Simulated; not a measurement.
# Timings for C4H12Sn: BLYP, CCSD(T) and more

C4H12Sn (SMILES C[C](C)(C)[SnH3]) has 17 atoms, and is taken here as neutral and with spin multiplicity 1. A run at the CCSD(T)/def2-SVP level (142 basis functions) finished in 51 s, on 4 threads of an Arm Neoverse N1. Every run below took under a minute.

Neighbour distances: Sn–C 2.18 Å, C–C 1.52 Å, Sn–H 1.71 Å, C–H 1.09 to 1.10 Å. Single points, run with an electronic-structure code. Settings: core potential. Each one ran with 4 threads of an Arm Neoverse N1.

| Method | Basis | Energy (hartree) | Correlation energy (hartree) | HOMO–LUMO gap (eV) | Dipole (D) | Wall time | Notes |
| --- | --- | --- | --- | --- | --- | --- | --- |
| BLYP-D4 | def2-TZVPP (342 functions) | −373.84171 | – | 5.73 | – | 7.0 s |  |
| revPBE-D4 | def2-TZVPP (342 functions) | −374.01288 | – | 5.82 | – | 7.0 s |  |
| B97M-V | def2-TZVPP (342 functions) | −373.99402 | – | 6.12 | – | 31 s |  |
| r²SCAN-D4 | def2-TZVPP (342 functions) | −373.96052 | – | 6.34 | 1.04 | 15 s | also forces |
| CAM-B3LYP-D4 | def2-TZVPP (342 functions) | −373.87742 | – | 9.68 | – | 12 s |  |
| HSE06-D4 | def2-TZVPP (342 functions) | −373.78188 | – | 6.84 | – | 12 s |  |
| PBE0-D4 | def2-TZVPP (342 functions) | −373.79542 | – | 7.59 | – | 11 s |  |
| PBE-QIDH | def2-TZVPP (342 functions) | −373.57195 | – | – | – | 22 s | 8 frozen orbitals |
| MP2 | def2-TZVPP (342 functions) | −372.89598 | −1.06153 | – | – | 15 s | 8 frozen orbitals |
| RPA@PBE | def2-TZVPP (342 functions) | −373.50804 | −1.73355 | – | – | 23 s | 8 frozen orbitals |
| CCSD(T) | def2-SVP (142 functions) | −372.46725 | −0.81282 | – | – | 51 s | 8 frozen orbitals |

On like hardware and at like settings, PBE-QIDH/def2-TZVPP took about 3.1 times as long as BLYP-D4/def2-TZVPP, MP2/def2-TZVPP about 2.1 times and RPA@PBE/def2-TZVPP about 3.3 times. No ratio to BLYP-D4/def2-TZVPP is drawn for r²SCAN-D4/def2-TZVPP or CCSD(T)/def2-SVP, since the runs differ in settings.

The CCSD(T)/def2-SVP run was launched with `dft run in.yaml --threads 4 --pin off --events-out ev --progress --plain --max-ram 11315MiB`.

Each time is the wall time of a single run on a shared host, where other jobs can slow it. The program was a development build of December 2026, and later builds may differ in speed. Unless noted, its times include a search for a lower state from other starts. Results belong to these settings; their convergence is not shown here.
